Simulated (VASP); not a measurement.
# MnGa15N16 at 2 levels of theory: results, times and hardware

The system is a supercell of composition MnGa15N16. A run at the HSE06 level (32 atoms, 2×2×2 k mesh) finished in 70 min in VASP, with 4 MPI ranks on an Intel Xeon 6975P-C (Granite Rapids).

Cell: 32 atoms, edges of 6.380, 6.380 and 10.378 Å, angles of 90°, 90° and 120°, 11.43 Å³ per atom. Single points with forces, stress and populations, computed with VASP 6.6.1. Settings: plane waves to 450 eV with PAW (Ga_d, Mn_pv, N); spin-polarised; symmetry off; total moment held. Each run used 4 MPI ranks on an Intel Xeon 6975P-C (Granite Rapids).
- PBEsol (3×3×2 mesh): 10 min; largest force 0.649 eV/Å, net moment 4.00 μB
- HSE06 (2×2×2 mesh; PRECFOCK = Fast; NKRED = 2): 70 min; largest force 0.507 eV/Å, net moment 4.00 μB

No cost ratio is given, since the runs differ in settings. The forces show that the atoms are well away from equilibrium. The time of HSE06 includes a first step with PBE, which took 7.3 min.

Each step of the HSE06 run was launched with `mpirun -np 4 vasp_std > vasp.out`.

Each time is the wall time of a single run on a shared host, where other jobs can slow it. The results hold for the settings shown, and need not be converged.
